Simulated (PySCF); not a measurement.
# Timings for C6H10Se: OPBE, PBE0 and more

C6H10Se (SMILES C#CC(CC)C[SeH]) has 17 atoms, and is taken here as neutral and with spin multiplicity 1. An NMR calculation at the PBE0/pcSseg-1 level (193 basis functions) finished in 2.9 min in PySCF, on 1 thread of an Intel Xeon at 2.5 GHz. Every run below took under five minutes.

Neighbour distances: C–Se 1.97 Å, C–C 1.20 to 1.54 Å, Se–H 1.45 Å, C–H 1.05 to 1.10 Å. NMR calculations, run with PySCF 2.14.0 (with in-house routines). Settings: density fitting.

| Method | Basis | Mean C shielding (ppm) | Mean H shielding (ppm) | HOMO–LUMO gap (eV) | Wall time | Hardware | Notes |
| --- | --- | --- | --- | --- | --- | --- | --- |
| OPBE | pcSseg-1 (193 functions) | 139.2 | 29.94 | 4.73 | 53 s | 1 thread, Intel Xeon Platinum 8375C (Ice Lake) |  |
| revPBE | pcSseg-0 (99 functions) | 140.8 | 31.43 | 5.11 | 50 s | 1 thread, Intel Xeon at 2.5 GHz | continuum solvent, acetonitrile |
| PBE0 | pcSseg-1 (193 functions) | 136.4 | 30.02 | 6.66 | 2.9 min | 1 thread, Intel Xeon at 2.5 GHz | also field gradients |

No ratio to OPBE/pcSseg-1 is drawn for PBE0/pcSseg-1, since the runs differ in hardware and settings. A busy host probably lengthened the runs of revPBE/pcSseg-0 and PBE0/pcSseg-1.

Each time is the wall time of a single run on a host shared with other jobs, which makes it rough. The results hold for the settings shown, and need not be converged.
